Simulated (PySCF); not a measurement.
# Timings for C4H6: LDA, PBE0 and more

C4H6 (SMILES [CH2][CH-]C=C) has 10 atoms, and is taken here with a charge of −1 and with spin multiplicity 2. A run at the PBE0-D3(BJ)/ma-def2-TZVP level (176 basis functions) needed 14 s in PySCF, on 1 thread of an Arm Neoverse N1.

Neighbour distances: C–C 1.40 to 1.41 Å, C–H 1.09 to 1.10 Å. Single points, computed with PySCF 2.14.0 (with in-house routines). Settings: ma-def2-TZVP (176 functions); unrestricted; density fitting. Hardware for each run: 1 thread of an Arm Neoverse N1.
- LDA: 16 s; energy −154.55782 hartree
- CAM-B3LYP-D3(BJ): 18 s; energy −155.93388 hartree
- PBE0-D3(BJ): 14 s; energy −155.83132 hartree

With matching settings and hardware, PBE0-D3(BJ) took about as long as LDA. The highest filled level lies above zero in at least one run, where the extra charge is then held only by the finite basis.

Each time is the wall time of a single run on a shared host, where other jobs can slow it. Results belong to these settings; their convergence is not shown here.
